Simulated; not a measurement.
# GaBNH4 at 3 levels of theory: results, times and hardware

GaBNH4 (SMILES [NH2+]=[B][GaH2]) has 7 atoms, and is taken here with a charge of +1 and with spin multiplicity 1. A run at the CCSD(T)/def2-TZVP level (134 basis functions) finished in 30 s, on 1 thread of an Arm Neoverse V2. Every run below took under a minute.

Neighbour distances: Ga–B 2.32 Å, B–N 1.31 Å, Ga–H 1.56 Å, N–H 1.02 Å. Single points, computed with an electronic-structure code. Each run used 1 thread of an Arm Neoverse V2.

| Method | Basis | Energy (hartree) | Wall time | Notes |
| --- | --- | --- | --- | --- |
| r²SCAN-D4 | def2-SVP (80 functions) | −2006.19974 | 2.1 s | no search from other starts |
| HF | STO-3G (32 functions) | −1981.10415 | 0.36 s |  |

No ratio is drawn from the two times, since the runs differ in settings.

Another geometry was used too. Neighbour distances: Ga–B 2.16 Å, B–N 1.33 Å, Ga–H 1.55 Å, N–H 1.02 Å. Single point, computed with an electronic-structure code. Settings: def2-TZVP (134 functions). CCSD(T) (11 frozen orbitals) took 30 s on 1 thread of an Arm Neoverse V2. Result: energy −2005.02978 hartree, correlation energy −0.53542 hartree.

The CCSD(T)/def2-TZVP run was launched with `dft run input.yaml --threads 1 --pin off --max-ram 2610MiB --events-out events.jsonl --progress --plain --runs-dir runs`.

Each time is the wall time of a single run on a shared host, where other jobs can slow it. The times of the program are those of a development build of December 2026. Unless noted, its times include a search for a lower state from other starts. The results hold for the settings shown, and need not be converged.
